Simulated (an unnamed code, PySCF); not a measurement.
# C3H4FN at 4 levels of theory: results, times and hardware

C3H4FN (SMILES N#CCCF) has 9 atoms, and is taken here as neutral and with spin multiplicity 1. A run at the MP2/def2-TZVPP level (211 basis functions) finished in 2.8 s in the unnamed code, on 2 threads of an Intel Xeon Platinum 8375C (Ice Lake).

Neighbour distances: C–F 1.38 Å, C–N 1.16 Å, C–C 1.46 to 1.53 Å, C–H 1.10 Å. Single points, run with the unnamed code. Hardware for each run: 2 threads of an Intel Xeon Platinum 8375C (Ice Lake).

| Method | Basis | Energy (hartree) | Correlation energy (hartree) | Wall time | Notes |
| --- | --- | --- | --- | --- | --- |
| MP2 | def2-TZVPP (211 functions) | −270.84114 | −0.92444 | 2.8 s | 5 frozen orbitals |
| CCSD(T) | def2-SVP (90 functions) | −270.39178 | −0.79611 | 3.9 s | 5 frozen orbitals |

No cost ratio is given, since the runs differ in settings.

Another geometry was used too. Neighbour distances: C–F 1.36 Å, C–N 1.16 Å, C–C 1.46 to 1.52 Å, C–H 1.10 Å. NMR calculation, run with PySCF 2.14.0 (with in-house routines). Settings: pcSseg-2 (236 functions); density fitting; PBE0. Result: mean C shielding 107.9 ppm, mean H shielding 27.83 ppm, HOMO–LUMO gap 9.46 eV.

Another geometry was used too. Neighbour distances: C–F 1.37 Å, C–N 1.14 Å, C–C 1.44 to 1.53 Å, C–H 1.09 Å. Single point, computed with the unnamed code. Settings: def2-SVP (90 functions); no search from other starts. r²SCAN-D4 took 0.92 s on 2 threads of an Intel Xeon Platinum 8375C (Ice Lake). Result: energy −270.93956 hartree.

The MP2/def2-TZVPP run was launched with `dft run input.yaml --threads 2 --pin off --max-ram 4350MiB --events-out events.jsonl --progress --plain --runs-dir runs`.

Each time is the wall time of a single run on a shared host, where other jobs can slow it. The unnamed code was a development build of December 2026, and later builds may differ in speed. Unless noted, its times include a search for a lower state from other starts. Results belong to these settings; their convergence is not shown here.
